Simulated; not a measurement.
# C2H5BF at 2 levels of theory: results, times and hardware

C2H5BF (SMILES C[CH+]BF) has 9 atoms, and is taken here with a charge of +1 and with spin multiplicity 1. A run at the r²SCAN-D4/def2-SVP level (81 basis functions) took 0.89 s, on 2 threads of an Intel Xeon at 2.7 GHz. Every run below took under ten seconds.

Neighbour distances include: B–F 1.28 Å, C–C 1.42 Å, B–C 1.54 Å, C–H 1.09 to 1.11 Å. Single points, run with an electronic-structure code. Hardware for each run: 2 threads of an Intel Xeon at 2.7 GHz.
- r²SCAN-D4 (def2-SVP, 81 functions; no search from other starts): 0.89 s; energy −203.33165 hartree
- HF (STO-3G, 25 functions): 0.10 s; energy −199.89995 hartree

No cost ratio is given, since the runs differ in settings.

The r²SCAN-D4/def2-SVP run was launched with `dft run input.yaml --threads 2 --pin off --max-ram 4350MiB --events-out events.jsonl --progress --plain --runs-dir runs`.

Times are wall-clock times, each measured once on a shared host, where other jobs can slow it. The times of the program are those of a development build of December 2026. Unless noted, its times include a search for a lower state from other starts. Results belong to these settings; their convergence is not shown here.
